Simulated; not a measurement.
# How long does r²SCAN take for Ti3Sb2Se3?

The system is a crystal of composition Ti3Sb2Se3. A run at the r²SCAN level (8 atoms, 6×6×10 k mesh) took 73 s, on 1 thread of an Intel Xeon at 2.7 GHz.

Cell: 8 atoms, space group P-6m2, edges of 7.430, 7.430 and 3.486 Å, angles of 90°, 90° and 120°, 20.83 Å³ per atom. Single points with forces and stress, run with an electronic-structure code. Settings: a 6×6×10 k mesh; no spin polarisation. Each run used 1 thread of an Intel Xeon at 2.7 GHz.

| Method | Basis | Gap (eV) | Pressure (GPa) | Largest force (eV/Å) | Wall time | Notes |
| --- | --- | --- | --- | --- | --- | --- |
| PBE | PAW, 420 eV | none | 0.0 | 0.006 | 4.0 min | also bands on a path, DOS, Bader charges, populations and fields on a grid |
| r²SCAN | PAW, 500 eV | none | −1.0 | 0.034 | 73 s |  |

No ratio is drawn from the two times, since the runs differ in settings.

The r²SCAN run was launched with `dft run input.yaml --threads 1 --pin off --max-ram 2560MiB --backend cpu --events-out ev --progress --plain --runs-dir out`.

Each time is the wall time of a single run on a host shared with other jobs, which makes it rough. The times of the program are those of a development build of December 2026. Results belong to these settings; their convergence is not shown here.
